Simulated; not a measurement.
# What HF and r²SCAN cost for C8H10

C8H10 (SMILES C=CC1=CC=CC1C) has 18 atoms, and is taken here as neutral and with spin multiplicity 1. A run at the r²SCAN-D4/def2-SVP level (162 basis functions) took 5.4 s, on 2 threads of an Arm Neoverse V1. Every run below took under ten seconds.

Neighbour distances: C–C 1.33 to 1.53 Å, C–H 1.07 to 1.09 Å. Single points, computed with an electronic-structure code. Hardware for each run: 2 threads of an Arm Neoverse V1.

| Method | Basis | Energy (hartree) | HOMO–LUMO gap (eV) | Wall time | Notes |
| --- | --- | --- | --- | --- | --- |
| r²SCAN-D4 | def2-SVP (162 functions) | −310.40273 | 3.23 | 5.4 s | no search from other starts |
| HF | STO-3G (50 functions) | −304.97741 | – | 0.42 s |  |

No ratio is drawn from the two times, since the runs differ in settings.

The r²SCAN-D4/def2-SVP run was launched with `dft run input.yaml --threads 2 --pin off --max-ram 5220MiB --events-out events.jsonl --progress --plain --runs-dir runs`.

Times are wall-clock times, each measured once on a shared host, where other jobs can slow it. The times of the program are those of a development build of December 2026. Unless noted, its times include a search for a lower state from other starts. Results belong to these settings; their convergence is not shown here.
